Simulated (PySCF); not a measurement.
# Timings for C4H9NSe: revPBE and PBE0

C4H9NSe (SMILES C1C[Se]CCN1) has 15 atoms, and is taken here as neutral and with spin multiplicity 1. An NMR calculation at the PBE0/pcSseg-1 level (171 basis functions) needed 18 s in PySCF, on 1 thread of an Intel Xeon Platinum 8581C (Emerald Rapids). Every run below took under a minute.

Neighbour distances include: C–Se 1.98 Å, C–N 1.45 to 1.46 Å, C–C 1.52 to 1.53 Å, N–H 1.01 Å. NMR calculation, computed with PySCF 2.14.0 (with in-house routines). Settings: pcSseg-1 (171 functions); density fitting. PBE0 took 18 s on 1 thread of an Intel Xeon Platinum 8581C (Emerald Rapids). Result: mean C shielding 149.0 ppm, mean H shielding 28.94 ppm, HOMO–LUMO gap 6.48 eV.

Another geometry was used too. Neighbour distances include: C–Se 1.97 Å, C–N 1.45 Å, C–C 1.53 Å, N–H 1.02 Å. NMR calculation, run with PySCF 2.14.0 (with in-house routines). Settings: pcSseg-1 (171 functions); density fitting; continuum solvent, chloroform. revPBE took 17 s on 1 thread of an Intel Xeon Platinum 8581C (Emerald Rapids). Result: mean C shielding 138.6 ppm, mean H shielding 29.06 ppm, HOMO–LUMO gap 4.30 eV.

Each time is the wall time of a single run on a host shared with other jobs, which makes it rough. The results hold for the settings shown, and need not be converged.
